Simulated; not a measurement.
# HfMn2 at 2 levels of theory: results, times and hardware

The system is a crystal of composition HfMn2. A relaxation of cell and atoms at the r²SCAN level (12 atoms, 9×9×6 k mesh) took 8.1 min, on 4 threads of an Arm Neoverse V2.

Starting cell: 12 atoms, space group P6_3/mmc, edges of 4.881, 4.881 and 8.250 Å, angles of 90°, 90° and 120°, 14.18 Å³ per atom. Relaxations of cell and atoms, computed with an electronic-structure code. Further output: populations. Settings: spin-polarised.
- PBE (plane waves to 420 eV with PAW; 12×12×6 mesh): 17 min on 4 threads of an Arm Neoverse V1; relaxed volume 14.10 Å³/atom, no gap, net moment 4.64 μB
- r²SCAN (plane waves to 500 eV with PAW; 9×9×6 mesh): 8.1 min on 4 threads of an Arm Neoverse V2; relaxed volume 14.22 Å³/atom, no gap, net moment 8.03 μB

No ratio is drawn from the two times, since the runs differ in hardware and settings.

The r²SCAN run was launched with `dft run input.yaml --threads 4 --pin off --max-ram 8192MiB --backend cpu --events-out ev --progress --plain --runs-dir out`.

Times are wall-clock times, each measured once on a host shared with other jobs, which makes it rough. The times of the program are those of a development build of December 2026. With spin, its times can include a search for a lower state. Some runs may not have reached the lowest state. The results hold for the settings shown, and need not be converged.
